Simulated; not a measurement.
# How long does PBE0 take for BSn27H40?

BSn27H40 has 68 atoms, and is taken here with a charge of −1 and with spin multiplicity 1. A run at the PBE0-D4/def2-SVP level (916 basis functions) finished in 9.0 s, on one NVIDIA H100 GPU and 11 threads of an AMD EPYC 7R13 (Zen 3). Every run below took under a minute.

Neighbour distances: Sn–Sn 2.81 to 3.33 Å, B–Sn 2.27 to 2.33 Å, Sn–H 1.73 to 1.75 Å. Single points, computed with an electronic-structure code. Settings: def2-SVP (916 functions); no search from other starts; density fitting; core potential. Hardware for each run: one NVIDIA H100 GPU and 11 threads of an AMD EPYC 7R13 (Zen 3).
- PBE-D4 (started from an earlier run): 6.0 s; energy −5835.41381 hartree, HOMO–LUMO gap 1.61 eV
- B97M-V (started from an earlier run): 11 s; energy −5835.46881 hartree, HOMO–LUMO gap 2.05 eV
- PBE0-D4: 9.0 s; energy −5835.75670 hartree, HOMO–LUMO gap 3.08 eV

No ratio to PBE-D4 is drawn for B97M-V or PBE0-D4, because of different settings or a start from an earlier run.

The PBE0-D4 run was launched with `dft run in.yaml --threads 11 --pin off --events-out ev --progress --plain --max-ram 110592MiB --backend cuda --devices 0, --max-vram 75GiB`.

Each time is the wall time of a single run on a shared host, where other jobs can slow it. The program was a development build of December 2026, and later builds may differ in speed. The results hold for the settings shown, and need not be converged.
